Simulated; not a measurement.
# How long does CCSD(T) take for GeSiH5SI?

GeSiH5SI (SMILES S[SiH2][GeH2][I]) has 9 atoms, and is taken here as neutral and with spin multiplicity 1. A run at the CCSD(T)/def2-TZVPP level (252 basis functions) finished in 3.8 min, on 4 threads of an AMD EPYC 7B13 (Zen 3).

Neighbour distances include: Ge–I 2.54 Å, Ge–Si 2.38 Å, Si–S 2.13 Å, Ge–H 1.54 Å. Single points, computed with an electronic-structure code. Settings: core potential. Hardware for each run: 4 threads of an AMD EPYC 7B13 (Zen 3).

| Method | Basis | Energy (hartree) | Correlation energy (hartree) | HOMO–LUMO gap (eV) | Dipole (D) | Wall time | Notes |
| --- | --- | --- | --- | --- | --- | --- | --- |
| LDA | def2-TZVPP (252 functions) | −3059.35514 | – | 3.90 | – | 1.6 s |  |
| BLYP-D4 | def2-TZVPP (252 functions) | −3065.49968 | – | 4.00 | – | 2.1 s |  |
| B97M-V | def2-TZVPP (252 functions) | −3064.92098 | – | 4.64 | – | 8.5 s |  |
| r²SCAN-D4 | def2-TZVPP (252 functions) | −3065.55417 | – | 4.51 | 1.47 | 5.5 s | also forces |
| HSE06-D4 | def2-TZVPP (252 functions) | −3064.98117 | – | 5.20 | – | 4.6 s |  |
| PBE0-D4 | def2-TZVPP (252 functions) | −3064.99697 | – | 5.95 | – | 4.0 s |  |
| r²SCAN0-D4 | def2-TZVPP (252 functions) | −3065.50419 | – | 6.23 | – | 6.0 s |  |
| PBE-QIDH | def2-TZVPP (252 functions) | −3064.33799 | – | – | – | 7.0 s | 23 frozen orbitals |
| MP2 | def2-QZVPP (461 functions) | −3063.08386 | −1.51868 | – | – | 22 s | 23 frozen orbitals |
| RPA@PBE | def2-TZVPP (252 functions) | −3063.00985 | −1.57778 | – | – | 5.5 s | 23 frozen orbitals |
| CCSD(T) | def2-TZVPP (252 functions) | −3062.60728 | −1.10545 | – | – | 3.8 min | 23 frozen orbitals |

On like hardware and at like settings, PBE-QIDH/def2-TZVPP took about 4.4 times as long as LDA/def2-TZVPP, RPA@PBE/def2-TZVPP about 3.4 times and CCSD(T)/def2-TZVPP about 140 times. No ratio to LDA/def2-TZVPP is drawn for r²SCAN-D4/def2-TZVPP or MP2/def2-QZVPP, since the runs differ in settings.

The CCSD(T)/def2-TZVPP run was launched with `dft run in.yaml --threads 4 --pin off --events-out ev --progress --plain --max-ram 10444MiB`.

Each time is the wall time of a single run on a shared host, where other jobs can slow it. The times of the program are those of a development build of December 2026. Unless noted, its times include a search for a lower state from other starts. Results belong to these settings; their convergence is not shown here.
